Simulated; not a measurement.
# CH2LiN at 6 levels of theory: results, times and hardware

CH2LiN has 5 atoms, and is taken here as neutral and with spin multiplicity 1. A run at the CCSD(T)/def2-TZVPP level (109 basis functions) needed 3.8 s, on 2 threads of an Arm Neoverse V1. Every run below took under ten seconds.

Neighbour distances: C–N 1.14 Å, Li–N 2.02 Å, C–H 1.07 Å, Li–H 1.62 Å. Single points, run with an electronic-structure code. Settings: def2-TZVPP (109 functions). Hardware for each run: 2 threads of an Arm Neoverse V1.
- PBE-D4: 1.0 s; energy −101.42006 hartree
- r²SCAN-D4: 1.6 s; energy −101.49683 hartree
- B3LYP-D4: 0.90 s; energy −101.58049 hartree
- PBE0-D4: 0.75 s; energy −101.42435 hartree, HOMO–LUMO gap 3.15 eV
- ωB97M-V: 3.2 s; energy −101.52074 hartree
- CCSD(T) (2 frozen orbitals): 3.8 s; energy −101.35943 hartree, correlation energy −0.43459 hartree

On like hardware and at like settings, r²SCAN-D4 took about 1.6 times as long as PBE-D4, ωB97M-V about 3.2 times and CCSD(T) about 3.8 times. No ratio to PBE-D4 is drawn for B3LYP-D4 or PBE0-D4, because of a very short run.

The CCSD(T) run was launched with `dft run in.yaml --threads 2 --pin off --events-out ev --progress --plain --max-ram 4352MiB`.

Each time is the wall time of a single run on a host shared with other jobs, which makes it rough. The program was a development build of December 2026, and later builds may differ in speed. Unless noted, its times include a search for a lower state from other starts. Results belong to these settings; their convergence is not shown here.
